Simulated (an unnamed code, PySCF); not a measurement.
# C4H5O2P: results and run times by method

C4H5O2P (SMILES CC(=O)CP=C=O) has 12 atoms, and is taken here as neutral and with spin multiplicity 1. A run at the CCSD(T)/def2-SVP level (127 basis functions) needed 26 s in the unnamed code, on 2 threads of an Arm Neoverse V2.

Neighbour distances: C–P 1.70 to 1.91 Å, C–O 1.16 to 1.21 Å, C–C 1.51 to 1.52 Å, C–H 1.10 Å. Single points, run with the unnamed code. Each one ran with 2 threads of an Arm Neoverse V2.

| Method | Basis | Energy (hartree) | Correlation energy (hartree) | Wall time | Notes |
| --- | --- | --- | --- | --- | --- |
| MP2 | def2-TZVPP (298 functions) | −646.19699 | −1.24756 | 10 s | 11 frozen orbitals |
| CCSD(T) | def2-SVP (127 functions) | −645.56457 | −1.09392 | 26 s | 11 frozen orbitals |

No cost ratio is given, since the runs differ in settings.

Another geometry was used too. Neighbour distances: C–P 1.74 to 1.89 Å, C–O 1.19 to 1.20 Å, C–C 1.50 to 1.55 Å, C–H 1.21 to 1.27 Å. TDDFT calculation with polarisability, computed with PySCF 2.14.0 (with in-house routines). Settings: def2-SVPD (190 functions); density fitting; B3LYP (5 singlets and 2 triplets). Result: lowest singlet excitation 2.31 eV, HOMO–LUMO gap 3.09 eV.

Another geometry was used too. Neighbour distances: C–P 1.65 to 1.89 Å, C–O 1.16 to 1.20 Å, C–C 1.50 to 1.51 Å, C–H 1.09 Å. Single point, computed with the unnamed code. Settings: def2-SVP (127 functions); no search from other starts. r²SCAN-D4 took 2.4 s on 2 threads of an Arm Neoverse V2. Result: energy −646.68333 hartree.

The CCSD(T)/def2-SVP run was launched with `dft run input.yaml --threads 2 --pin off --max-ram 4350MiB --events-out events.jsonl --progress --plain --runs-dir runs`.

Times are wall-clock times, each measured once on a shared host, where other jobs can slow it. The times of the unnamed code are those of a development build of December 2026. Unless noted, its times include a search for a lower state from other starts. Results belong to these settings; their convergence is not shown here.
